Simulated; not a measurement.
# What PBE and CCSD(T) cost for H2OCl

H2OCl (SMILES Cl.[OH-]) has 4 atoms, and is taken here with a charge of −1 and with spin multiplicity 1. A run at the CCSD(T)/def2-TZVPPD level (125 basis functions) took 2.4 s, on 2 threads of an Intel Xeon 6975P-C (Granite Rapids).

Neighbour distances: Cl–H 1.32 Å, O–H 0.96 Å. No bond of normal length joins HO and HCl, which come within 2.54 Å. Single points, computed with an electronic-structure code. Each one ran with 2 threads of an Intel Xeon 6975P-C (Granite Rapids).

| Method | Basis | Energy (hartree) | Correlation energy (hartree) | HOMO–LUMO gap (eV) | Wall time | Notes |
| --- | --- | --- | --- | --- | --- | --- |
| BLYP-D4 | def2-TZVPPD (125 functions) | −536.66137 | – | – | 0.50 s |  |
| PBE-D4 | def2-TZVPPD (125 functions) | −536.40249 | – | – | 0.40 s |  |
| B97M-V | def2-TZVPPD (125 functions) | −536.51670 | – | – | 1.2 s |  |
| r²SCAN-D4 | def2-TZVPPD (125 functions) | −536.59245 | – | – | 0.75 s |  |
| HF | STO-3G (16 functions) | −529.19232 | – | – | 0.05 s |  |
| B3LYP-D4 | def2-TZVPPD (125 functions) | −536.68844 | – | – | 0.55 s |  |
| PBE0-D4 | def2-TZVPPD (125 functions) | −536.42552 | – | 3.60 | 0.50 s |  |
| ωB97M-V | def2-TZVPPD (125 functions) | −536.60648 | – | – | 1.4 s |  |
| B2PLYP | def2-TZVPPD (125 functions) | −536.48441 | – | – | 0.90 s | 6 frozen orbitals |
| MP2 | def2-QZVPPD (211 functions) | −536.06397 | −0.53451 | – | 1.7 s | 6 frozen orbitals |
| CCSD(T) | def2-TZVPPD (125 functions) | −536.04624 | −0.53194 | – | 2.4 s | 6 frozen orbitals |

On like hardware and at like settings, ωB97M-V/def2-TZVPPD took about 1.2 times as long as B97M-V/def2-TZVPPD, and CCSD(T)/def2-TZVPPD about 2.0 times. No ratio to B97M-V/def2-TZVPPD is drawn for the other higher levels, because of different settings or a very short run. The highest filled level lies above zero in at least one run, where the extra charge is then held only by the finite basis.

The CCSD(T)/def2-TZVPPD run was launched with `dft run in.yaml --threads 2 --pin off --events-out ev --progress --plain --max-ram 5222MiB`.

Each time is the wall time of a single run on a host shared with other jobs, which makes it rough. The times of the program are those of a development build of December 2026. Unless noted, its times include a search for a lower state from other starts. Results belong to these settings; their convergence is not shown here.
